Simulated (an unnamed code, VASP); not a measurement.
# B32As31 at 2 levels of theory: results, times and hardware

The system is a supercell of composition B32As31 with a charge of +3 per cell. A run at the HSE06 level (63 atoms, 1×1×1 shifted k mesh) needed 24 s in the unnamed code, on one NVIDIA GB300 GPU and 8 threads of an Arm Neoverse V2.

Cell: 63 atoms, edges of 9.536 Å, angles of 90°, 13.76 Å³ per atom. Single point with forces, populations and analysis of states, computed with the unnamed code. Settings: plane waves to 420 eV with PAW; a 1×1×1 shifted k mesh; no spin polarisation; symmetry off. HSE06 took 24 s on one NVIDIA GB300 GPU and 8 threads of an Arm Neoverse V2. Result: largest force 0.150 eV/Å.

At one k point in this cell, the results of HSE06 may be off.

Cell: 63 atoms, edges of 9.536 Å, angles of 90°, 13.76 Å³ per atom. Its atoms' positions may differ from those above. Single point with forces, stress and populations, computed with VASP 6.6.1. Settings: plane waves to 420 eV with PAW (As, B); a 1×1×1 shifted k mesh; spin-polarised; symmetry off. PBEsol result: largest force 0.169 eV/Å.

The HSE06 run was launched with `dft run in.yaml --threads 8 --pin off --max-ram 118750MiB --runs-dir r --events-out ev --progress --plain --backend cuda --devices 0,`.

Times are wall-clock times, each measured once on a shared host, where other jobs can slow it. Other jobs may have used the GPU too. The times of the unnamed code are those of a development build of December 2026. Results belong to these settings; their convergence is not shown here.
